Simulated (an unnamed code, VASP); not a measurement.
# SrCa3Ti4O12: results and run times by method

The system is a periodic cell of composition SrCa3Ti4O12. A run at the HSE06 level (40 atoms, 1×1×1 k mesh) needed 13 min in VASP, with 1 MPI rank on an AMD EPYC 7R13 (Zen 3).

Cell: 40 atoms, edges of 7.660 Å, angles of 90°, 11.24 Å³ per atom. Single points with forces and stress, computed with VASP 6.6.1. Settings: plane waves to 520 eV with PAW (Ca_sv, O, Sr_sv, Ti_sv); no spin polarisation. Each run used 1 MPI rank on an AMD EPYC 7R13 (Zen 3).
- PBEsol (1×1×1 shifted mesh; symmetry off): 12 min; gap 2.93 eV, pressure 0.7 GPa, largest force 0.113 eV/Å
- HSE06 (1×1×1 mesh; PRECFOCK = Fast): 13 min; gap 3.72 eV, pressure 2.3 GPa, largest force 1.421 eV/Å

No ratio is drawn from the two times, since the runs differ in settings. The time of HSE06 includes a first step with PBE, which took 2.5 min.

The cell is the same as above. Single point with forces, populations and analysis of states, computed with the unnamed code. Settings: plane waves to 420 eV with PAW; a 1×1×1 k mesh; no spin polarisation. HSE06 result: gap 3.70 eV, largest force 1.437 eV/Å.

The forces show that the atoms are well away from equilibrium.

Each step of the HSE06 (VASP) run was launched with `mpirun -np 1 vasp_gam > vasp.out`.

Times are wall-clock times, each measured once on a host shared with other jobs, which makes it rough. The unnamed code was a development build of December 2026. Gaps are read on the k mesh, which can miss the band edges. The 1×1×1 mesh is coarse, and a denser one would cost more. Results belong to these settings; their convergence is not shown here.
